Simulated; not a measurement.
# The cost of calculations on H2SeCl

H2SeCl has 4 atoms, and is taken here with a charge of −1 and with spin multiplicity 1. A run at the ωB97M-V/def2-SVPD level (84 basis functions) needed 4.5 s, on 1 thread of an AMD EPYC 9R45 (Zen 5). Every run below took under ten seconds.

Neighbour distances: Se–Cl 2.56 Å, Se–H 1.47 to 1.56 Å. Single point with forces, computed with an electronic-structure code. Settings: def2-SVPD (84 functions). ωB97M-V took 4.5 s on 1 thread of an AMD EPYC 9R45 (Zen 5). Result: energy −2862.35997 hartree.

Neighbour distances at the start: Se–Cl 2.66 Å, Se–H 1.44 to 1.52 Å. Geometry optimisation, computed with an electronic-structure code. Settings: def2-SVPD (84 functions). PBE-D4 took 4.3 s on 2 threads of an Arm Neoverse V2. Result: energy −2862.05246 hartree.

The ωB97M-V run was launched with `dft run input.yaml --threads 1 --pin off --max-ram 2560MiB --backend cpu --events-out ev --progress --plain --runs-dir out`.

Times are wall-clock times, each measured once on a shared host, where other jobs can slow it. The times of the program are those of a development build of December 2026. Unless noted, its times include a search for a lower state from other starts. Results belong to these settings; their convergence is not shown here.
